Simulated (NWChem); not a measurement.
# How long does B2PLYP take for CH7BSi?

CH7BSi has 10 atoms, and is taken here with a charge of −1 and with spin multiplicity 2. A run at the B2PLYP/6-31G level (45 basis functions) needed 26 s in NWChem, on 1 thread of an AMD EPYC 9R14 (Zen 4).

Neighbour distances include: Si–C 1.91 Å, B–Si 2.17 Å, B–C 1.57 Å, Si–H 1.50 to 1.62 Å. Single points, computed with NWChem 7.3.0. Settings: unrestricted. Each run used 1 thread of an AMD EPYC 9R14 (Zen 4).

| Method | Basis | Energy (hartree) | Wall time | Notes |
| --- | --- | --- | --- | --- |
| HF | 3-21G (45 functions) | −353.54653 | 2.8 s | also forces |
| B3LYP | 6-31G* (63 functions) | −356.60479 | 42 s | Cartesian functions; also forces |
| B2PLYP | 6-31G (45 functions) | −356.23488 | 26 s | 7 frozen orbitals |

No ratio to HF/3-21G is drawn for B3LYP/6-31G* or B2PLYP/6-31G, since the runs differ in settings. The highest filled level lies above zero in at least one run, where the extra charge is then held only by the finite basis.

The B2PLYP/6-31G run was launched with `nwchem mol.nw > mol.out`.

Times are wall-clock times, each measured once on a host shared with other jobs, which makes it rough. Results belong to these settings; their convergence is not shown here.
